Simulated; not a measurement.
Timings for AlGeH2: PBE, CCSDT(Q) and more

AlGeH2 has 4 atoms, and is taken here as neutral and with spin multiplicity 4, which need not be its ground state. A run at the CCSDT(Q)/cc-pVDZ level (55 basis functions) finished in 28 s, on 1 thread of an Arm Neoverse V1. Every run below took under a minute.

Neighbour distances: Al–Ge 2.35 Å, Ge–H 1.73 Å, Al–H 1.60 Å. Single points, computed with an electronic-structure code. Settings: cc-pVDZ (55 functions); unrestricted. Hardware for each run: 1 thread of an Arm Neoverse V1.

Method    Energy (hartree)  Correlation energy (hartree)  Dipole (D)  Wall time  Notes
PBE       −2319.99032       –                             –           5.5 s
revPBE    −2320.23828       –                             –           6.0 s
r²SCAN    −2320.40595       –                             1.07        16 s       also forces
HF        −2318.27932       –                             –           2.2 s
B3LYP     −2320.50816       –                             –           6.5 s
PBE0      −2320.06651       –                             1.02        4.8 s      also forces
ωB97M-V   −2320.29589       –                             0.80        23 s       also forces
B2PLYP    −2319.89397       –                             –           4.5 s      19 frozen orbitals
MP2       −2318.41407       −0.13475                      –           2.1 s      14 frozen orbitals; no search from other starts; also forces
RPA@PBE   −2318.51756       −0.26829                      –           9.5 s      19 frozen orbitals
CCSD(T)   −2318.43395       −0.15463                      –           14 s       19 frozen orbitals; also forces
BCCD(T)   −2318.43396       −0.15464                      –           12 s       19 frozen orbitals
CCSDT(Q)  −2318.43557       −0.15625                      –           28 s       19 frozen orbitals

No ratio to PBE is drawn for the higher levels, because of different settings or searches for a lower state. CCSDT(Q) lies 1.62 millihartree below CCSD(T).

The CCSDT(Q) run was launched with:
    dft run in.yaml --threads 1 --pin off --events-out ev --progress --plain --max-ram 2393MiB

Times are wall-clock times, each measured once on a shared host, where other jobs can slow it. The program was a development build of December 2026, and later builds may differ in speed. Unless noted, its times include a search for a lower state from other starts. Results belong to these settings; their convergence is not shown here.
